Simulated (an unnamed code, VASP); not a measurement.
# Timings for LiGe32: PBE, PBE0 and more

The system is a supercell of composition LiGe32 with a charge of +1 per cell. A run at the PBE0 level (33 atoms, 1×1×1 k mesh) finished in 29 min in VASP, on one NVIDIA H100 GPU and 4 MPI ranks on an AMD EPYC 7R13 (Zen 3).

Cell: 33 atoms, edges of 9.824 Å, angles of 109.5°, 22.12 Å³ per atom. Single points with forces and stress, computed with VASP 6.6.1. Settings: plane waves to 650 eV with PAW (Ge_d, Li_sv); a 1×1×1 k mesh; no spin polarisation.

| Method | Largest force (eV/Å) | Wall time | Hardware | Notes |
| --- | --- | --- | --- | --- |
| PBE | 0.009 | 8.9 min | 1 MPI rank, AMD EPYC (Zen 5) | also fields on a grid |
| PBE0 | 0.785 | 29 min | 1 × NVIDIA H100 + 4 MPI ranks, AMD EPYC 7R13 (Zen 3) | PRECFOCK = Fast |

No cost ratio is given, since the runs differ in hardware and settings. The time of PBE0 includes a first step with PBE, which took 3.6 min. A busy host probably lengthened the run of PBE0.

Cell: 33 atoms, edges of 9.824 Å, angles of 109.5°, 22.12 Å³ per atom. Its atoms' positions may differ from those above. Single points with forces, run with the unnamed code. Settings: no spin polarisation. Each run used 8 threads of an Intel Xeon Platinum 8259CL (Cascade Lake).

| Method | Basis | k mesh | Gap (eV) | Largest force (eV/Å) |
| --- | --- | --- | --- | --- |
| PBE | PAW (an earlier set), 420 eV | 2×2×2 shifted | 1.43 | 0.089 |
| r²SCAN | PAW (an earlier set), 500 eV | 1×1×1 shifted | 1.78 | 0.047 |

Each step of the PBE0 run was launched with `mpirun -np 4 vasp_gam > vasp.out`.

Each time is the wall time of a single run on a host shared with other jobs, which makes it rough. Other jobs may have used the GPU too. The unnamed code was a development build of December 2026. Gaps lie between the cell's highest filled and lowest empty level on the k mesh. The 1×1×1 mesh is coarse, and a denser one would cost more. Results belong to these settings; their convergence is not shown here.
